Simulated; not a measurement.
# Timings for C2H8InSi: r²SCAN, CCSD(T) and more

C2H8InSi (SMILES C[SiH](C)[InH+]) has 12 atoms, and is taken here with a charge of +1 and with spin multiplicity 1. A run at the CCSD(T)/def2-SVP level (112 basis functions) finished in 6.3 s, on 2 threads of an Intel Xeon 6975P-C (Granite Rapids).

Neighbour distances include: In–Si 2.63 Å, Si–C 1.86 Å, In–H 1.72 Å, Si–H 1.49 Å. Single points, computed with an electronic-structure code. Settings: core potential. Each run used 2 threads of an Intel Xeon 6975P-C (Granite Rapids).
- PBE0 (def2-TZVPD, 245 functions; also forces): 5.4 s; energy −560.23678 hartree, HOMO–LUMO gap 5.49 eV
- MP2 (def2-TZVPP, 266 functions; 11 frozen orbitals): 4.5 s; energy −559.11284 hartree, correlation energy −0.74373 hartree
- CCSD(T) (def2-SVP, 112 functions; 11 frozen orbitals): 6.3 s; energy −558.70422 hartree, correlation energy −0.53258 hartree

No ratio to PBE0/def2-TZVPD is drawn for MP2/def2-TZVPP or CCSD(T)/def2-SVP, since the runs differ in settings.

Another geometry was used too. Neighbour distances include: In–Si 2.86 Å, Si–C 1.90 Å, In–H 1.90 Å, Si–H 1.47 Å. Single point, run with an electronic-structure code. Settings: def2-SVP (112 functions); no search from other starts; core potential. r²SCAN-D4 took 1.2 s on 2 threads of an Intel Xeon 6975P-C (Granite Rapids). Result: energy −560.23930 hartree, HOMO–LUMO gap 4.00 eV.

The CCSD(T)/def2-SVP run was launched with `dft run input.yaml --threads 2 --pin off --max-ram 4350MiB --events-out events.jsonl --progress --plain --runs-dir runs`.

Each time is the wall time of a single run on a shared host, where other jobs can slow it. The program was a development build of December 2026, and later builds may differ in speed. Unless noted, its times include a search for a lower state from other starts. The results hold for the settings shown, and need not be converged.
